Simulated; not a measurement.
# What PBE and CCSD(T) cost for CH5NSi

CH5NSi has 8 atoms, and is taken here as neutral and with spin multiplicity 1. A run at the CCSD(T)/def2-TZVPP level (174 basis functions) finished in 31 s, on 2 threads of an Arm Neoverse V1. Every run below took under a minute.

Neighbour distances include: Si–C 1.89 Å, C–N 1.45 Å, Si–H 1.53 Å, N–H 1.01 Å. Single points, run with an electronic-structure code. Settings: def2-TZVPP (174 functions). Each run used 2 threads of an Arm Neoverse V1.

| Method | Energy (hartree) | Correlation energy (hartree) | HOMO–LUMO gap (eV) | Wall time | Notes |
| --- | --- | --- | --- | --- | --- |
| PBE-D4 | −385.05655 | – | – | 1.9 s |  |
| r²SCAN-D4 | −385.23656 | – | – | 3.5 s |  |
| B3LYP-D4 | −385.36089 | – | – | 2.5 s |  |
| PBE0-D4 | −385.09190 | – | 3.85 | 2.5 s |  |
| ωB97M-V | −385.25869 | – | – | 7.5 s |  |
| CCSD(T) | −384.68292 | −0.55411 | – | 31 s | 7 frozen orbitals |

At the same numerical settings on the same kind of machine, r²SCAN-D4 took about 1.9 times as long as PBE-D4, ωB97M-V about 4.0 times and CCSD(T) about 16 times.

The CCSD(T) run was launched with `dft run in.yaml --threads 2 --pin off --events-out ev --progress --plain --max-ram 4352MiB`.

Times are wall-clock times, each measured once on a host shared with other jobs, which makes it rough. The program was a development build of December 2026, and later builds may differ in speed. Unless noted, its times include a search for a lower state from other starts. The results hold for the settings shown, and need not be converged.
